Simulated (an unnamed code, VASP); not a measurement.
# What PBE and r²SCAN cost for Al3Ge6P3

The system is an interface cell of composition Al3Ge6P3. A run at the r²SCAN level (12 atoms, 9×9×2 k mesh) finished in 92 min in VASP, with 1 MPI rank on an Intel Xeon.

Cell: 12 atoms, edges of 3.874, 3.874 and 23.672 Å, angles of 119.4°, 60.6° and 120°. Single point with forces, stress and fields on a grid, run with VASP 6.6.1. Settings: plane waves to 450 eV with PAW (Al, Ge_d, P); a 9×9×2 k mesh; no spin polarisation. r²SCAN took 92 min with 1 MPI rank on an Intel Xeon. Result: gap 0.29 eV, largest force 0.031 eV/Å.

The time of r²SCAN includes a first step with PBE, which took 13 min.

Another structure of this composition, at the start: 12 atoms, edges of 3.874, 3.874 and 23.621 Å, angles of 119.5°, 60.5° and 120°. Relaxation of the atoms and part of the cell, computed with the unnamed code. Further output: populations and fields on a grid. Settings: plane waves to 500 eV with PAW; a 9×9×2 k mesh; no spin polarisation; r²SCAN. Result: gap 0.30 eV.

Another structure of this composition, at the start: 12 atoms, edges of 4.074, 4.074 and 23.921 Å, angles of 90°, 59.3° and 120°. Relaxation of the atoms and part of the cell, computed with the unnamed code. Further output: populations and fields on a grid. Settings: plane waves to 420 eV with PAW; a 9×9×2 k mesh; no spin polarisation; PBE. Result: no gap.

Each step of the r²SCAN (VASP) run was launched with `mpirun -np 1 vasp_std > vasp.out`.

Times are wall-clock times, each measured once on a host shared with other jobs, which makes it rough. The unnamed code was a development build of December 2026. Gaps lie between the cell's highest filled and lowest empty level on the k mesh. Results belong to these settings; their convergence is not shown here.
